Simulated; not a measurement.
C2H8Si2: results and run times by method

C2H8Si2 (SMILES C[C]([SiH2+])[SiH3]) has 12 atoms, and is taken here with a charge of +1 and with spin multiplicity 2. A run at the r²SCAN-D4/def2-SVP level (104 basis functions) took 3.9 s, on 2 threads of an Arm Neoverse V1.

Neighbour distances: Si–C 1.83 to 1.94 Å, C–C 1.48 Å, Si–H 1.45 to 1.46 Å, C–H 1.09 Å. Single points, run with an electronic-structure code. Settings: unrestricted. Each run used 2 threads of an Arm Neoverse V1.

Method     Basis                     Energy (hartree)  Wall time  Notes
r²SCAN-D4  def2-SVP (104 functions)  −659.30565        3.9 s      no search from other starts
HF         STO-3G (36 functions)     −650.44225        0.18 s

No ratio is drawn from the two times, since the runs differ in settings.

The r²SCAN-D4/def2-SVP run was launched with:
    dft run input.yaml --threads 2 --pin off --max-ram 4350MiB --events-out events.jsonl --progress --plain --runs-dir runs

Times are wall-clock times, each measured once on a host shared with other jobs, which makes it rough. The program was a development build of December 2026, and later builds may differ in speed. Unless noted, its times include a search for a lower state from other starts. Results belong to these settings; their convergence is not shown here.
